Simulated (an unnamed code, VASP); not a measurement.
# Timings for HfV2: r²SCAN

The system is a periodic cell of composition HfV2. A relaxation at fixed volume at the r²SCAN level (6 atoms, 8×8×8 k mesh) took 12 min in the unnamed code, on 4 threads of an Arm Neoverse V2.

Starting cell: 6 atoms, edges of 5.131, 5.131 and 5.261 Å, angles of 120.6°, 120.6° and 61.6°, 16.35 Å³ per atom. Relaxation at fixed volume, run with the unnamed code. Further output: populations. Settings: plane waves to 500 eV with PAW; an 8×8×8 k mesh; spin-polarised. r²SCAN took 12 min on 4 threads of an Arm Neoverse V2. Result: no gap, net moment 1.59 μB.

Another cell: 6 atoms, space group I4_1/amd, edges of 5.089, 5.089 and 5.123 Å, angles of 120.1°, 120.1° and 60.4°, 15.65 Å³ per atom. Single point with forces, stress, populations and fields on a grid, run with VASP 6.6.1. Settings: plane waves to 500 eV with PAW (Hf_pv, V_sv); an 8×8×8 k mesh; spin-polarised; PBEsol. Result: no gap, pressure −0.1 GPa, net moment 0.02 μB.

The r²SCAN run was launched with `dft run input.yaml --threads 4 --pin off --max-ram 7168MiB --backend cpu --events-out ev --progress --plain --runs-dir out`.

Times are wall-clock times, each measured once on a host shared with other jobs, which makes it rough. The times of the unnamed code are those of a development build of December 2026. With spin, its times can include a search for a lower state. Some runs may not have reached the lowest state. The results hold for the settings shown, and need not be converged.
